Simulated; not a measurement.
# Pd4O3 at 8 levels of theory: results, times and hardware

Pd4O3 has 7 atoms, and is taken here with a charge of +1 and with spin multiplicity 2. A run at the RPA@PBE/def2-TZVP level (253 basis functions) needed 52 s, on 4 threads of an Intel Xeon at 2.5 GHz, building on an earlier run. Every run below took under five minutes.

Neighbour distances: Pd–Pd 2.66 to 2.76 Å, Pd–O 1.90 to 1.95 Å. Single points, run with an electronic-structure code. Settings: def2-TZVP (253 functions); unrestricted; no search from other starts; core potential; started from an earlier run. Each one ran with 4 threads of an Intel Xeon at 2.5 GHz.

| Method | Energy (hartree) | Correlation energy (hartree) | Wall time | Notes |
| --- | --- | --- | --- | --- |
| PBE-D4 | −737.01157 | – | 40 s | also forces |
| revPBE-D4 | −737.33931 | – | 45 s |  |
| r²SCAN-D4 | −737.19199 | – | 1.7 min |  |
| HF | −732.46005 | – | 2.1 min |  |
| PBE0-D4 | −736.75243 | – | 3.8 min |  |
| B2PLYP | −736.28007 | – | 2.9 min | 3 frozen orbitals |
| MP2 | −734.95903 | −2.49898 | 1.8 min | 3 frozen orbitals |
| RPA@PBE | −735.98691 | −4.03646 | 52 s | 3 frozen orbitals |

No ratio to PBE-D4 is drawn for the higher levels, since the runs differ in settings. ⟨S²⟩ of the unrestricted determinant reaches 3.53, against 0.75 for a pure spin state.

The RPA@PBE run was launched with `dft run in.yaml --threads 4 --pin off --events-out ev --progress --plain --max-ram 4787MiB`.

Times are wall-clock times, each measured once on a host shared with other jobs, which makes it rough. The program was a development build of December 2026, and later builds may differ in speed. Results belong to these settings; their convergence is not shown here.
